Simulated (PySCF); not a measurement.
# C6H14Ge: results and run times by method

C6H14Ge (SMILES CC[CH]1CC[CH2][GeH2]1) has 21 atoms, and is taken here as neutral and with spin multiplicity 1. An NMR calculation at the PBE0/pcSseg-1 level (213 basis functions) took 81 s in PySCF, on 1 thread of an Arm Neoverse N1. Every run below took under five minutes.

Neighbour distances: Ge–C 1.97 to 1.98 Å, C–C 1.52 to 1.53 Å, Ge–H 1.54 Å, C–H 1.10 to 1.11 Å. NMR calculations, computed with PySCF 2.14.0 (with in-house routines). Settings: pcSseg-1 (213 functions); density fitting. Each run used 1 thread of an Arm Neoverse N1.
- PBE: 98 s; mean C shielding 150.5 ppm, mean H shielding 29.46 ppm, HOMO–LUMO gap 6.65 eV
- PBE0 (continuum solvent, methanol): 81 s; mean C shielding 157.6 ppm, mean H shielding 29.61 ppm, HOMO–LUMO gap 8.62 eV

No ratio is drawn from the two times, since the runs differ in settings.

Each time is the wall time of a single run on a shared host, where other jobs can slow it. The results hold for the settings shown, and need not be converged.
